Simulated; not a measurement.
# Timings for C7H4N2O: r²SCAN, CCSD(T) and more

C7H4N2O (SMILES C#Cc1nccnc1C=O) has 14 atoms, and is taken here as neutral and with spin multiplicity 1. A run at the CCSD(T)/def2-SVP level (160 basis functions) needed 3.7 min, on 2 threads of an Arm Neoverse N1. Every run below took under five minutes.

Neighbour distances: C–O 1.21 Å, C–N 1.33 to 1.35 Å, C–C 1.21 to 1.50 Å, C–H 1.07 to 1.12 Å. Single points, run with an electronic-structure code. Hardware for each run: 2 threads of an Arm Neoverse N1.
- MP2 (def2-TZVPP, 366 functions; 10 frozen orbitals): 48 s; energy −452.92068 hartree, correlation energy −1.68433 hartree
- CCSD(T) (def2-SVP, 160 functions; 10 frozen orbitals): 3.7 min; energy −452.20126 hartree, correlation energy −1.47642 hartree

No ratio is drawn from the two times, since the runs differ in settings.

Another geometry was used too. Neighbour distances: C–O 1.20 Å, C–N 1.32 to 1.34 Å, C–C 1.20 to 1.47 Å, C–H 1.05 to 1.11 Å. Single point, run with an electronic-structure code. Settings: def2-SVP (160 functions); no search from other starts. r²SCAN-D4 took 7.8 s on 2 threads of an Arm Neoverse N1. Result: energy −453.19041 hartree, HOMO–LUMO gap 2.67 eV.

The CCSD(T)/def2-SVP run was launched with `dft run input.yaml --threads 2 --pin off --max-ram 5220MiB --events-out events.jsonl --progress --plain --runs-dir runs`.

Times are wall-clock times, each measured once on a host shared with other jobs, which makes it rough. The times of the program are those of a development build of December 2026. Unless noted, its times include a search for a lower state from other starts. Results belong to these settings; their convergence is not shown here.
